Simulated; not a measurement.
# Timings for Ga15P17: PBE, HSE06 and more

The system is a supercell of composition Ga15P17 with a charge of −1 per cell. A run at the HSE06 level (32 atoms, 1×1×1 shifted k mesh) finished in 79 s, on 8 threads of an Intel Xeon Platinum 8559C (Emerald Rapids), building on an earlier run. Every run below took under five minutes.

Cell: 32 atoms, edges of 9.442 Å, angles of 109.5°, 20.25 Å³ per atom. Single points with forces, computed with an electronic-structure code. Settings: a 1×1×1 shifted k mesh; spin-polarised; total moment held. Each one ran with 8 threads of an Intel Xeon Platinum 8559C (Emerald Rapids).

| Method | Basis | Gap (eV) | Largest force (eV/Å) | Net moment (μB) | Wall time | Notes |
| --- | --- | --- | --- | --- | --- | --- |
| PBE | PAW (an earlier set), 550 eV | 0.45 | 0.023 | 1.00 | 10 s |  |
| r²SCAN | PAW (an earlier set), 500 eV | 0.68 | 0.322 | 1.00 | 15 s |  |
| HSE06 | PAW (an earlier set), 420 eV | – | 0.224 | – | 79 s | started from an earlier run; also populations, field gradients and analysis of states |

No ratio to PBE is drawn for r²SCAN or HSE06, since the runs differ in settings. At one k point in this cell, the results of HSE06 may be off.

The HSE06 run was launched with `dft run input.yaml --threads 8 --pin off --max-ram 19783MiB --backend cpu --events-out ev --progress --plain --runs-dir out`.

Each time is the wall time of a single run on a host shared with other jobs, which makes it rough. The times of the program are those of a development build of December 2026. With spin, its times can include a search for a lower state. Gaps lie between the cell's highest filled and lowest empty level on the k mesh. The 1×1×1 mesh is coarse, and a denser one would cost more. Results belong to these settings; their convergence is not shown here.
